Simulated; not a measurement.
# How long does CCSD(T) take for ScBr3?

ScBr3 has 4 atoms, and is taken here with a charge of +1 and with spin multiplicity 2. A run at the CCSD(T)/def2-SVP level (127 basis functions) took 2.3 min, on 4 threads of an AMD EPYC 7R43 (Zen 3), building on an earlier run. Every run below took under five minutes.

Neighbour distances: Sc–Br 2.41 Å. Single points, computed with an electronic-structure code. Settings: unrestricted; no search from other starts; started from an earlier run. Each run used 4 threads of an AMD EPYC 7R43 (Zen 3).
- PBE-D4 (def2-TZVP, 189 functions): 7.0 s; energy −8481.68565 hartree
- r²SCAN-D4 (def2-TZVP, 189 functions): 15 s; energy −8482.98074 hartree
- PBE0-D4 (def2-TZVP, 189 functions): 15 s; energy −8481.96443 hartree
- CCSD(T) (def2-SVP, 127 functions; 32 frozen orbitals): 2.3 min; energy −8476.78609 hartree, correlation energy −0.92683 hartree

No ratio to PBE-D4/def2-TZVP is drawn for r²SCAN-D4/def2-TZVP, PBE0-D4/def2-TZVP or CCSD(T)/def2-SVP, because of different settings or a start from an earlier run. The T1 diagnostic reaches 0.051, so coupled cluster is less dependable here than usual.

The CCSD(T)/def2-SVP run was launched with `dft run in.yaml --threads 4 --pin off --events-out ev --progress --plain --max-ram 3916MiB`.

Times are wall-clock times, each measured once on a host shared with other jobs, which makes it rough. The program was a development build of December 2026, and later builds may differ in speed. The results hold for the settings shown, and need not be converged.
